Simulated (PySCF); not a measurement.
# The cost of calculations on C5H5NS

C5H5NS (SMILES S=C1CC=CC=N1) has 12 atoms, and is taken here as neutral and with spin multiplicity 1. A run at the HSE06/def2-TZVP level (253 basis functions) took 40 s in PySCF, on 1 thread of an Arm Neoverse V1. Every run below took under a minute.

Neighbour distances: C–S 1.63 Å, C–N 1.29 to 1.38 Å, C–C 1.34 to 1.51 Å, C–H 1.09 to 1.11 Å. Single points, run with PySCF 2.14.0 (with in-house routines). Settings: def2-TZVP (253 functions); density fitting. Hardware for each run: 1 thread of an Arm Neoverse V1.

| Method | Energy (hartree) | HOMO–LUMO gap (eV) | Dipole (D) | Wall time |
| --- | --- | --- | --- | --- |
| LDA | −642.97094 | 1.50 | 4.70 | 32 s |
| BLYP-D3(BJ) | −646.47204 | 1.54 | 4.63 | 37 s |
| HF | −644.27702 | 9.76 | 5.75 | 6.3 s |
| HSE06 | −646.14036 | 2.75 | 4.94 | 40 s |
| PBE0-D3(BJ) | −646.11264 | 3.53 | 4.95 | 17 s |

On like hardware and at like settings, PBE0-D3(BJ) took about 0.53 times as long as LDA. A ratio under one can come from fewer iterations or a quieter host.

Each time is the wall time of a single run on a shared host, where other jobs can slow it. The results hold for the settings shown, and need not be converged.
